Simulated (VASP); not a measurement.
# TiRuN2: results and run times by method

The system is a crystal of composition TiRuN2. A run at the r²SCAN level (4 atoms, 12×12×8 k mesh) finished in 12 min in VASP, with 1 MPI rank on an AMD EPYC (Zen 5).

Cell: 4 atoms, space group P-4m2, edges of 3.247, 3.247 and 4.539 Å, angles of 90°, 11.96 Å³ per atom. Single points with forces and stress, computed with VASP 6.6.1. Settings: a 12×12×8 k mesh; no spin polarisation. Hardware for each run: 1 MPI rank on an AMD EPYC (Zen 5).
- PBE (plane waves to 600 eV with PAW (N, Ru_pv, Ti_sv)): 2.2 min; no gap, pressure 0.1 GPa, largest force 0.005 eV/Å
- r²SCAN (plane waves to 660 eV with PAW (N, Ru_pv, Ti_sv)): 12 min; no gap, pressure −2.1 GPa, largest force 0.086 eV/Å

No cost ratio is given, since the runs differ in settings. The time of r²SCAN includes a first step with PBE, which took 3.0 min.

Each step of the r²SCAN run was launched with `mpirun -np 1 vasp_std > vasp.out`.

Times are wall-clock times, each measured once on a host shared with other jobs, which makes it rough. The results hold for the settings shown, and need not be converged.
